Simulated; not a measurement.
# Timings for Li2F2: PBE, CCSD(T) and more

Li2F2 has 4 atoms, and is taken here with a charge of +1 and with spin multiplicity 4, which need not be its ground state. A run at the CCSD(T)/def2-TZVPP level (100 basis functions) needed 9.0 s, on 4 threads of an Arm Neoverse V2, building on an earlier run.

No bond of normal length joins Li, Li, F and F, which come within 2.10 Å. Single points, run with an electronic-structure code. Settings: unrestricted; no search from other starts. Each run used 4 threads of an Arm Neoverse V2.

| Method | Basis | Energy (hartree) | Correlation energy (hartree) | Wall time | Notes |
| --- | --- | --- | --- | --- | --- |
| BLYP-D4 | def2-TZVP (90 functions) | −214.36280 | – | 1.1 s | started from an earlier run |
| PBE-D4 | def2-TZVP (90 functions) | −214.13166 | – | 1.0 s | started from an earlier run |
| r²SCAN-D4 | def2-TZVP (90 functions) | −214.26900 | – | 3.5 s | started from an earlier run |
| HF | STO-3G (20 functions) | −210.47829 | – | 0.10 s |  |
| CAM-B3LYP-D4 | def2-TZVP (90 functions) | −214.28342 | – | 1.4 s | started from an earlier run |
| LC-ωPBE | def2-TZVP (90 functions) | −214.21177 | – | 1.5 s | started from an earlier run |
| ωB97M-V | def2-TZVP (90 functions) | −214.27492 | – | 11 s | started from an earlier run |
| MP2 | def2-TZVP (90 functions) | −213.98601 | −0.45999 | 0.35 s | 2 frozen orbitals; started from an earlier run |
| RPA@PBE | def2-TZVP (90 functions) | −214.32784 | −1.00998 | 1.2 s | 2 frozen orbitals; started from an earlier run |
| CCSD(T) | def2-TZVPP (100 functions) | −214.02995 | −0.50164 | 9.0 s | 2 frozen orbitals; started from an earlier run |

No ratio to PBE-D4/def2-TZVP is drawn for the higher levels, because of different settings or a start from an earlier run.

The CCSD(T)/def2-TZVPP run was launched with `dft run in.yaml --threads 4 --pin off --events-out ev --progress --plain --max-ram 3916MiB`.

Times are wall-clock times, each measured once on a host shared with other jobs, which makes it rough. The times of the program are those of a development build of December 2026. The results hold for the settings shown, and need not be converged.
